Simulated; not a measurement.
# How long does r²SCAN take for C4H9AlSi?

C4H9AlSi (SMILES C#C[CH2][AlH][CH2][SiH3]) has 15 atoms, and is taken here as neutral and with spin multiplicity 1. A run at the r²SCAN-D4/def2-SVP level (137 basis functions) took 1.5 s, on 2 threads of an Intel Xeon 6975P-C (Granite Rapids).

Neighbour distances include: Si–C 1.91 Å, Al–C 1.99 to 2.01 Å, C–C 1.20 to 1.45 Å, Si–H 1.46 to 1.47 Å. Single points, run with an electronic-structure code. Each one ran with 2 threads of an Intel Xeon 6975P-C (Granite Rapids).

| Method | Basis | Energy (hartree) | HOMO–LUMO gap (eV) | Wall time | Notes |
| --- | --- | --- | --- | --- | --- |
| r²SCAN-D4 | def2-SVP (137 functions) | −689.24900 | 4.25 | 1.5 s | no search from other starts |
| HF | STO-3G (47 functions) | −679.42222 | – | 0.22 s |  |

No cost ratio is given, since the runs differ in settings.

The r²SCAN-D4/def2-SVP run was launched with `dft run input.yaml --threads 2 --pin off --max-ram 5220MiB --events-out events.jsonl --progress --plain --runs-dir runs`.

Times are wall-clock times, each measured once on a shared host, where other jobs can slow it. The times of the program are those of a development build of December 2026. Unless noted, its times include a search for a lower state from other starts. Results belong to these settings; their convergence is not shown here.
